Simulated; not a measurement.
# What PBEsol and HSE06 cost for Zn4Ga3Al5O16

The system is a periodic cell of composition Zn4Ga3Al5O16. A run at the HSE06 level (56 atoms, 1×1×1 k mesh) needed 80 s, on 7 threads of an Arm Neoverse V2.

Cell: 56 atoms, space group P1, edges of 8.186 Å, angles of 90°, 9.79 Å³ per atom. Single point with forces, populations and analysis of states, computed with an electronic-structure code. Settings: plane waves to 420 eV with PAW; a 1×1×1 k mesh; no spin polarisation. HSE06 took 80 s on 7 threads of an Arm Neoverse V2. Result: gap 5.34 eV, largest force 0.309 eV/Å.

Starting cell: 56 atoms, space group P1, edges of 8.186 Å, angles of 90°, 9.79 Å³ per atom. Its atoms' positions may differ from those above. Relaxation of the atoms and part of the cell, run with an electronic-structure code. Further output: populations. Settings: plane waves to 420 eV with PAW; a 1×1×1 shifted k mesh; no spin polarisation; symmetry off. PBEsol took 25 s on 7 threads of an Arm Neoverse V2. Result: relaxed volume 9.79 Å³/atom, gap 4.44 eV.

The HSE06 run was launched with `dft run in.yaml --threads 7 --pin off --max-ram 13300MiB --runs-dir r --events-out ev --progress --plain`.

Each time is the wall time of a single run on a shared host, where other jobs can slow it. The program was a development build of December 2026, and later builds may differ in speed. Gaps are read on the k mesh, which can miss the band edges. The 1×1×1 mesh is coarse, and a denser one would cost more. The results hold for the settings shown, and need not be converged.
